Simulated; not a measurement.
# CAl2O2 at 2 levels of theory: results, times and hardware

CAl2O2 has 5 atoms, and is taken here as neutral and with spin multiplicity 1. A run at the r²SCAN-D4/def2-SVP level (78 basis functions) needed 4.2 s, on 1 thread of an Intel Xeon at 2.5 GHz (Skylake/Cascade Lake). Every run below took under ten seconds.

Neighbour distances: Al–O 1.85 to 1.96 Å, Al–C 2.06 to 2.34 Å, C–O 1.26 to 1.38 Å. Single points, run with an electronic-structure code. Hardware for each run: 1 thread of an Intel Xeon at 2.5 GHz (Skylake/Cascade Lake).

| Method | Basis | Energy (hartree) | Wall time | Notes |
| --- | --- | --- | --- | --- |
| r²SCAN-D4 | def2-SVP (78 functions) | −672.97090 | 4.2 s | no search from other starts |
| HF | STO-3G (33 functions) | −663.11421 | 0.82 s |  |

No ratio is drawn from the two times, since the runs differ in settings.

The r²SCAN-D4/def2-SVP run was launched with `dft run input.yaml --threads 1 --pin off --max-ram 2610MiB --events-out events.jsonl --progress --plain --runs-dir runs`.

Each time is the wall time of a single run on a shared host, where other jobs can slow it. The times of the program are those of a development build of December 2026. Unless noted, its times include a search for a lower state from other starts. The results hold for the settings shown, and need not be converged.
